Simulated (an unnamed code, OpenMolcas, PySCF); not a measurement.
# Timings for BF: PBE, CCSD(T) and more

BF has 2 atoms, and is taken here with a charge of +1 and with spin multiplicity 2. A run at the CCSD(T)/def2-QZVPP level (114 basis functions) needed 2.6 s in the unnamed code, on 4 threads of an Arm Neoverse V2.

Neighbour distances: B–F 1.21 Å. The geometry need not be a minimum. Single points, run with the unnamed code.

| Method | Basis | Energy (hartree) | Correlation energy (hartree) | Wall time | Hardware | Notes |
| --- | --- | --- | --- | --- | --- | --- |
| PBE | 6-31G (18 functions) | −124.07929 | – | 0.30 s | 1 thread, Arm Neoverse V1 | unrestricted |
| B97M-V | 6-31G (18 functions) | −124.18331 | – | 1.2 s | 1 thread, Arm Neoverse V1 | unrestricted |
| r²SCAN | 6-31G (18 functions) | −124.15689 | – | 0.81 s | 1 thread, Arm Neoverse V1 | unrestricted |
| HF | 6-31G (18 functions) | −123.68708 | – | 0.09 s | 1 thread, Arm Neoverse V1 | unrestricted |
| B3LYP | 6-31G (18 functions) | −124.21324 | – | 0.33 s | 1 thread, Arm Neoverse V1 | unrestricted |
| PBE0 | 6-31G (18 functions) | −124.07938 | – | 0.30 s | 1 thread, Arm Neoverse V1 | unrestricted |
| ωB97M-V | 6-31G (18 functions) | −124.17884 | – | 1.3 s | 1 thread, Arm Neoverse V1 | unrestricted |
| B2PLYP | 6-31G (18 functions) | −124.09588 | – | 0.54 s | 1 thread, Arm Neoverse V1 | 2 frozen orbitals; unrestricted |
| MP2 | 6-31G* (30 functions) | −123.96144 | −0.21365 | 0.09 s | 1 thread, Intel Xeon 6975P-C (Granite Rapids) | no frozen orbitals; restricted open-shell; density fitting; also forces |
| RPA@PBE | 6-31G (18 functions) | −123.90634 | −0.23777 | 0.45 s | 1 thread, Arm Neoverse V1 | 2 frozen orbitals; unrestricted |
| SC-NEVPT2(3,3) | 6-31G (18 functions) | −123.84267 | – | 0.18 s | 1 thread, Intel Xeon 6975P-C (Granite Rapids) | frozen core; restricted open-shell |
| CCSD(T) | 6-31G (18 functions) | −123.84621 | −0.15913 | 0.33 s | 1 thread, Arm Neoverse V1 | 2 frozen orbitals; unrestricted |
| CCSD(T) | def2-QZVPP (114 functions) | −124.13271 | −0.32435 | 2.6 s | 4 threads, Arm Neoverse V2 | 2 frozen orbitals; unrestricted |
| CCSDT | STO-3G (10 functions) | −122.17677 | −0.08225 | 0.42 s | 1 thread, Intel Xeon 6975P-C (Granite Rapids) | no frozen orbitals; restricted open-shell |
| CCSDT(Q) | 6-31G (18 functions) | −123.84700 | −0.15991 | 2.7 s | 1 thread, Arm Neoverse V1 | 2 frozen orbitals; unrestricted |
| CCSDTQ | 6-31G (18 functions) | −123.84690 | −0.15982 | 25 s | 1 thread, Arm Neoverse V1 | 2 frozen orbitals; unrestricted |
| full CI | 6-31G (18 functions) | −123.84684 | – | 15 s | 1 thread, Arm Neoverse V1 | 2 frozen orbitals; restricted open-shell |

No ratio to PBE/6-31G is drawn for the higher levels, because of different hardware or settings or searches for a lower state. CCSDTQ/6-31G lies 0.69 millihartree below CCSD(T)/6-31G.

Neighbour distances: B–F 1.21 Å. Single points, computed with PySCF 2.14.0. Settings: def2-TZVPP (62 functions); unrestricted; density fitting. Each one ran with 1 thread of an Intel Xeon at 2.5 GHz (Skylake/Cascade Lake).

| Method | Energy (hartree) | Correlation energy (hartree) | Notes |
| --- | --- | --- | --- |
| PBE-D4 | −124.17912 | – |  |
| r²SCAN-D4 | −124.26023 | – |  |
| PBE0-D4 | −124.18271 | – |  |
| B2PLYP | −124.24250 | – | 2 frozen orbitals |
| CCSD(T) | −124.10073 | −0.29889 | 2 frozen orbitals |

No ratio to PBE-D4 is drawn for the higher levels, because of possibly different loads on the hosts. A busy host probably lengthened several of these runs.

Another geometry was used too. Neighbour distances: B–F 1.26 Å. Single points, computed with OpenMolcas 26.06.

| Method | Basis | Energy (hartree) | Hardware | Notes |
| --- | --- | --- | --- | --- |
| PW91 | pcseg-3 (120 functions) | −124.27625 | 1 thread, Arm Neoverse V1 | unrestricted |
| r²SCAN | STO-3G (10 functions) | −122.53564 | 1 thread, Arm Neoverse V2 | unrestricted |
| HF | STO-3G (10 functions) | −122.09384 | 1 thread, AMD EPYC 7R43 (Zen 3) | unrestricted |
| PBE0 | STO-3G (10 functions) | −122.45483 | 1 thread, Arm Neoverse V2 | unrestricted |
| CCSD(T) | STO-3G (10 functions) | −122.17674 | 1 thread, Arm Neoverse V2 | 2 frozen orbitals; restricted open-shell |

At the same numerical settings on the same kind of machine, PBE0/STO-3G took about as long as r²SCAN/STO-3G. No ratio to r²SCAN/STO-3G is drawn for CCSD(T)/STO-3G, since the runs differ in settings.

The CCSD(T)/def2-QZVPP run was launched with `dft run in.yaml --threads 4 --pin off --events-out ev --progress --plain --max-ram 9574MiB`.

Each time is the wall time of a single run on a shared host, where other jobs can slow it. The unnamed code was a development build of December 2026, and later builds may differ in speed. Unless noted, its times include a search for a lower state from other starts. The results hold for the settings shown, and need not be converged.
